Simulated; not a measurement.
# C7H6N2: results and run times by method

C7H6N2 (SMILES C#Cc1cn(C=C)cn1) has 15 atoms, and is taken here as neutral and with spin multiplicity 1. A run at the r²SCAN-D4/def2-SVP level (156 basis functions) needed 6.6 s, on 2 threads of an Intel Xeon at 2.5 GHz (Skylake/Cascade Lake). Every run below took under ten seconds.

Neighbour distances: C–N 1.30 to 1.39 Å, C–C 1.20 to 1.41 Å, C–H 1.05 to 1.08 Å. Single points, computed with an electronic-structure code. Hardware for each run: 2 threads of an Intel Xeon at 2.5 GHz (Skylake/Cascade Lake).

| Method | Basis | Energy (hartree) | HOMO–LUMO gap (eV) | Wall time | Notes |
| --- | --- | --- | --- | --- | --- |
| r²SCAN-D4 | def2-SVP (156 functions) | −379.25800 | 3.86 | 6.6 s | no search from other starts |
| HF | STO-3G (51 functions) | −372.65354 | – | 1.4 s |  |

No cost ratio is given, since the runs differ in settings.

The r²SCAN-D4/def2-SVP run was launched with `dft run input.yaml --threads 2 --pin off --max-ram 5220MiB --events-out events.jsonl --progress --plain --runs-dir runs`.

Each time is the wall time of a single run on a shared host, where other jobs can slow it. The program was a development build of December 2026, and later builds may differ in speed. Unless noted, its times include a search for a lower state from other starts. Results belong to these settings; their convergence is not shown here.
